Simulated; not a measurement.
# NaTbO2: results and run times by method

The system is a crystal of composition NaTbO2. A run at the r²SCAN+U level (4 atoms, 7×7×7 k mesh) took 27 s, on 4 threads of an Arm Neoverse N1. Every run below took under a minute.

Cell: 4 atoms, space group R-3m, edges of 6.360 Å, angles of 30.4°, 14.63 Å³ per atom. Single points with forces and stress, run with an electronic-structure code. Settings: spin-polarised.

| Method | Basis | k mesh | Gap (eV) | Pressure (GPa) | Net moment (μB) | Wall time | Hardware | Notes |
| --- | --- | --- | --- | --- | --- | --- | --- | --- |
| LDA+U | PAW, 420 eV | 7×7×7 | 3.22 | −2.3 | 6.00 | 10 s | 4 threads, Arm Neoverse N1 | U = 8 eV on Tb; also populations |
| PBE | PAW, 420 eV | 9×9×9 | 0.37 | 4.2 | 6.00 | 35 s | 2 threads, Intel Xeon at 2.7 GHz |  |
| r²SCAN+U | PAW, 500 eV | 7×7×7 | 2.93 | 2.6 | 6.00 | 27 s | 4 threads, Arm Neoverse N1 | U = 3 eV on Tb; also populations and fields on a grid |

No ratio to PBE is drawn for r²SCAN+U, since the runs differ in hardware and settings.

The r²SCAN+U run was launched with `dft run input.yaml --threads 4 --pin off --max-ram 6144MiB --backend cpu --events-out ev --progress --plain --runs-dir out`.

Each time is the wall time of a single run on a host shared with other jobs, which makes it rough. The times of the program are those of a development build of December 2026. With spin, its times can include a search for a lower state. Gaps are read on the k mesh, which can miss the band edges. Some runs may not have reached the lowest state. The results hold for the settings shown, and need not be converged.
